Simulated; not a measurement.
# The cost of calculations on TiGa12O18

The system is a supercell of composition TiGa12O18. A run at the HSE06 level (31 atoms, 1×1×1 shifted k mesh) finished in 22 s, on one NVIDIA H100 GPU and 2 threads of an AMD EPYC 7R13 (Zen 3), building on an earlier run.

Cell: 31 atoms, edges of 9.250, 5.877 and 6.416 Å, angles of 103.3°, 103.9° and 90°, 10.61 Å³ per atom. Single points with forces, computed with an electronic-structure code. Settings: a 1×1×1 shifted k mesh; no spin polarisation. Each one ran with one NVIDIA H100 GPU and 2 threads of an AMD EPYC 7R13 (Zen 3).

| Method | Basis | Gap (eV) | Largest force (eV/Å) | Wall time | Notes |
| --- | --- | --- | --- | --- | --- |
| PBE | PAW (an earlier set), 550 eV | 1.82 | 0.021 | 7.1 s |  |
| r²SCAN | PAW (an earlier set), 500 eV | 2.15 | 0.451 | 6.1 s |  |
| HSE06 | PAW (an earlier set), 420 eV | 3.17 | 0.583 | 22 s | started from an earlier run; also populations and analysis of states |

No ratio to PBE is drawn for r²SCAN or HSE06, since the runs differ in settings. At one k point in this cell, the results of HSE06 may be off.

Times are wall-clock times, each measured once on a shared host, where other jobs can slow it. Other jobs may have used the GPU too. The program was a development build of December 2026, and later builds may differ in speed. Gaps lie between the cell's highest filled and lowest empty level on the k mesh. The 1×1×1 mesh is coarse, and a denser one would cost more. The results hold for the settings shown, and need not be converged.
